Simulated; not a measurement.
The cost of calculations on Mg2Te3

Mg2Te3 has 5 atoms, and is taken here as neutral and with spin multiplicity 1. A run at the CCSD(T)/def2-SVP level (114 basis functions) took 23 s, on 4 threads of an Arm Neoverse V2, building on an earlier run. Every run below took under a minute.

Neighbour distances: Te–Te 2.86 to 3.10 Å, Mg–Te 2.59 to 3.36 Å. Single points, computed with an electronic-structure code. Settings: no search from other starts; core potential; started from an earlier run. Hardware for each run: 4 threads of an Arm Neoverse V2.

Method     Basis                      Energy (hartree)  Correlation energy (hartree)  HOMO–LUMO gap (eV)  Dipole (D)  Wall time  Notes
LDA        def2-TZVP (214 functions)  −1201.33993       –                             1.02                –           1.5 s
PBE-D4     def2-TZVP (214 functions)  −1204.11745       –                             1.05                3.80        3.1 s      also forces
r²SCAN-D4  def2-TZVP (214 functions)  −1204.62596       –                             1.18                –           6.0 s
PBE0-D4    def2-TZVP (214 functions)  −1204.19517       –                             2.16                –           5.5 s
ωB97M-V    def2-TZVP (214 functions)  −1204.24347       –                             4.92                –           15 s
B2PLYP     def2-TZVP (214 functions)  −1203.69965       –                             –                   –           7.5 s      14 frozen orbitals
MP2        def2-TZVP (214 functions)  −1202.11571       −1.78846                      –                   –           5.5 s      14 frozen orbitals
CCSD(T)    def2-SVP (114 functions)   −1200.63476       −0.48370                      –                   –           23 s       14 frozen orbitals

No ratio to PBE-D4/def2-TZVP is drawn for the higher levels, since the runs differ in settings.

The CCSD(T)/def2-SVP run was launched with:
    dft run in.yaml --threads 4 --pin off --events-out ev --progress --plain --max-ram 8704MiB

Times are wall-clock times, each measured once on a shared host, where other jobs can slow it. The program was a development build of December 2026, and later builds may differ in speed. Results belong to these settings; their convergence is not shown here.
